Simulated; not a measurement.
# The cost of calculations on Pt2Te3

Pt2Te3 has 5 atoms, and is taken here as neutral and with spin multiplicity 1. A run at the MP2/def2-TZVP level (230 basis functions) needed 4.5 min, on 4 threads of an Intel Xeon at 2.5 GHz, building on an earlier run.

Neighbour distances: Pt–Pt 2.72 Å, Pt–Te 2.49 to 2.62 Å. Single points, computed with an electronic-structure code. Settings: def2-TZVP (230 functions); no search from other starts; core potential; started from an earlier run. Hardware for each run: 4 threads of an Intel Xeon at 2.5 GHz.

| Method | Energy (hartree) | Correlation energy (hartree) | HOMO–LUMO gap (eV) | Dipole (D) | Wall time | Notes |
| --- | --- | --- | --- | --- | --- | --- |
| PBE-D4 | −1043.05649 | – | – | 1.90 | 9.6 s | also forces |
| B97M-V | −1042.85702 | – | – | – | 25 s |  |
| r²SCAN-D4 | −1043.37369 | – | – | – | 16 s |  |
| HSE06-D4 | −1042.94330 | – | 0.23 | – | 24 s |  |
| PBE0-D4 | −1042.94423 | – | 0.89 | – | 22 s |  |
| r²SCAN0-D4 | −1043.11430 | – | 0.90 | – | 34 s |  |
| MP2 | −1040.27289 | −2.39533 | – | – | 4.5 min | 12 frozen orbitals |

No ratio to PBE-D4 is drawn for the higher levels, since the runs differ in settings.

The MP2 run was launched with `dft run in.yaml --threads 4 --pin off --events-out ev --progress --plain --max-ram 4787MiB`.

Each time is the wall time of a single run on a shared host, where other jobs can slow it. The program was a development build of December 2026, and later builds may differ in speed. The results hold for the settings shown, and need not be converged.
